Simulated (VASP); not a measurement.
# Timings for MoH6: PBE and r²SCAN

The system is a crystal of composition MoH6. A run at the r²SCAN level (7 atoms, 12×12×12 k mesh) finished in 33 min in VASP, with 1 MPI rank on an AMD EPYC (Zen 5).

Cell: 7 atoms, space group F222, edges of 7.028, 6.634 and 3.274 Å, angles of 82.9°, 69.5° and 27.5°, 8.52 Å³ per atom. Single points with forces and stress, computed with VASP 6.6.1. Settings: a 12×12×12 k mesh; no spin polarisation.

| Method | Basis | Gap (eV) | Pressure (GPa) | Largest force (eV/Å) | Wall time | Hardware | Notes |
| --- | --- | --- | --- | --- | --- | --- | --- |
| PBE | PAW (H, Mo_sv), 520 eV | none | 0.0 | 0.009 | 12 min | 1 MPI rank, virtual AMD Turin |  |
| r²SCAN | PAW (H, Mo_sv), 550 eV | none | −1.1 | 0.156 | 33 min | 1 MPI rank, AMD EPYC (Zen 5) | also fields on a grid |

No cost ratio is given, since the runs differ in hardware and settings. The time of r²SCAN includes a first step with PBE, which took 7.3 min. A busy host probably lengthened the run of PBE.

Each step of the r²SCAN run was launched with `mpirun -np 1 vasp_std > vasp.out`.

Each time is the wall time of a single run on a host shared with other jobs, which makes it rough. The results hold for the settings shown, and need not be converged.
